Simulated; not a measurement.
# How long does CCSD(T) take for CHBSSe?

CHBSSe has 5 atoms, and is taken here as neutral and with spin multiplicity 1. A run at the CCSD(T)/def2-TZVPP level (166 basis functions) finished in 51 s, on 2 threads of an Arm Neoverse V1. Every run below took under a minute.

Neighbour distances include: C–Se 1.82 Å, C–S 1.64 Å, B–S 2.02 Å, B–C 1.57 Å. Single points, run with an electronic-structure code. Settings: def2-TZVPP (166 functions). Hardware for each run: 2 threads of an Arm Neoverse V1.

| Method | Energy (hartree) | Correlation energy (hartree) | HOMO–LUMO gap (eV) | Wall time | Notes |
| --- | --- | --- | --- | --- | --- |
| PBE-D4 | −2862.59724 | – | – | 3.3 s |  |
| r²SCAN-D4 | −2863.12783 | – | – | 6.0 s |  |
| B3LYP-D4 | −2863.26546 | – | – | 3.2 s |  |
| PBE0-D4 | −2862.70136 | – | 2.24 | 3.1 s |  |
| ωB97M-V | −2863.02427 | – | – | 11 s |  |
| CCSD(T) | −2861.14365 | −0.74458 | – | 51 s | 16 frozen orbitals |

With matching settings and hardware, r²SCAN-D4 took about 1.8 times as long as PBE-D4, ωB97M-V about 3.2 times and CCSD(T) about 15 times.

The CCSD(T) run was launched with `dft run in.yaml --threads 2 --pin off --events-out ev --progress --plain --max-ram 4352MiB`.

Each time is the wall time of a single run on a shared host, where other jobs can slow it. The program was a development build of December 2026, and later builds may differ in speed. Unless noted, its times include a search for a lower state from other starts. The results hold for the settings shown, and need not be converged.
